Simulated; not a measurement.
# What PBE and PBE0 cost for VS4

VS4 has 5 atoms, and is taken here with a charge of −3 and with spin multiplicity 3, which need not be its ground state. A run at the PBE0-D4/def2-TZVPD level (232 basis functions) finished in 3.5 min, on 4 threads of an Intel Xeon at 2.5 GHz. Every run below took under five minutes.

Neighbour distances: V–S 2.20 Å. Single points, computed with an electronic-structure code. Settings: def2-TZVPD (232 functions); unrestricted; no search from other starts. Each run used 4 threads of an Intel Xeon at 2.5 GHz.

| Method | Energy (hartree) | Wall time | Notes |
| --- | --- | --- | --- |
| PBE-D4 | −2535.92384 | 54 s | started from an earlier run |
| r²SCAN-D4 | −2536.66109 | 2.2 min | started from an earlier run |
| PBE0-D4 | −2535.98821 | 3.5 min |  |

No ratio to PBE-D4 is drawn for r²SCAN-D4 or PBE0-D4, because of different settings or a start from an earlier run. The highest filled level lies above zero in at least one run, where the extra charge is then held only by the finite basis.

The PBE0-D4 run was launched with `dft run in.yaml --threads 4 --pin off --events-out ev --progress --plain --max-ram 3916MiB`.

Times are wall-clock times, each measured once on a shared host, where other jobs can slow it. The times of the program are those of a development build of December 2026. Results belong to these settings; their convergence is not shown here.
